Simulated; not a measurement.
How long does CCSD(T) take for CH4AlMg?

CH4AlMg has 7 atoms, and is taken here with a charge of −1 and with spin multiplicity 1. A run at the CCSD(T)/def2-TZVPPD level (188 basis functions) needed 11 min, on 2 threads of an Arm Neoverse V1.

Neighbour distances: Mg–Al 2.54 Å, Al–C 1.91 Å, Al–H 1.60 Å, C–H 1.10 to 1.15 Å. No bond of normal length joins CH3AlMg and H, which come within 2.29 Å. The geometry need not be a minimum. Single points with forces, run with an electronic-structure code. Settings: def2-TZVPPD (188 functions). Hardware for each run: 2 threads of an Arm Neoverse V1.

Method     Energy (hartree)  Correlation energy (hartree)  HOMO–LUMO gap (eV)  Wall time  Notes
PBE-D4     −482.62493        –                             –                   4.0 s
r²SCAN-D4  −482.85032        –                             –                   6.5 s
PBE0-D4    −482.66011        –                             2.14                4.0 s
ωB97M-V    −482.86041        –                             –                   15 s
CCSD(T)    −482.13950        −0.55452                      –                   11 min     7 frozen orbitals

At the same numerical settings on the same kind of machine, r²SCAN-D4 took about 1.6 times as long as PBE-D4, ωB97M-V about 3.8 times and CCSD(T) about 170 times.

The CCSD(T) run was launched with:
    dft run in.yaml --threads 2 --pin off --events-out ev --progress --plain --max-ram 3481MiB

Each time is the wall time of a single run on a host shared with other jobs, which makes it rough. The times of the program are those of a development build of December 2026. Unless noted, its times include a search for a lower state from other starts. The results hold for the settings shown, and need not be converged.
